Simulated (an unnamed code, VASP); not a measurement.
# Timings for Na5AgCl6: HSE06

The system is an interface cell of composition Na5AgCl6. A run at the HSE06 level (12 atoms, 4×4×1 k mesh) needed 21 s in the unnamed code, on one NVIDIA H100 GPU and 2 threads of an AMD EPYC 7R13 (Zen 3).

Cell: 12 atoms, edges of 3.960, 3.960 and 16.645 Å, angles of 90°. Single point with forces, populations and analysis of states, run with the unnamed code. Settings: plane waves to 420 eV with PAW; a 4×4×1 k mesh; no spin polarisation. HSE06 took 21 s on one NVIDIA H100 GPU and 2 threads of an AMD EPYC 7R13 (Zen 3). Result: gap 3.83 eV, largest force 0.162 eV/Å.

The cell is the same as above. Single point with forces and stress, computed with VASP 6.6.1. Settings: plane waves to 400 eV with PAW (Ag, Cl, Na_pv); a 6×6×1 k mesh; no spin polarisation; PBEsol, with 1 MPI rank on an AMD EPYC (Zen 5). Result: gap 2.16 eV, largest force 0.007 eV/Å.

The HSE06 run was launched with `dft run in.yaml --threads 2 --pin off --max-ram 30400MiB --runs-dir r --events-out ev --progress --plain --backend cuda --devices 0, --max-vram 18GiB`.

Each time is the wall time of a single run on a shared host, where other jobs can slow it. Other jobs may have used the GPU too. The unnamed code was a development build of December 2026, and later builds may differ in speed. Gaps lie between the cell's highest filled and lowest empty level on the k mesh. The results hold for the settings shown, and need not be converged.
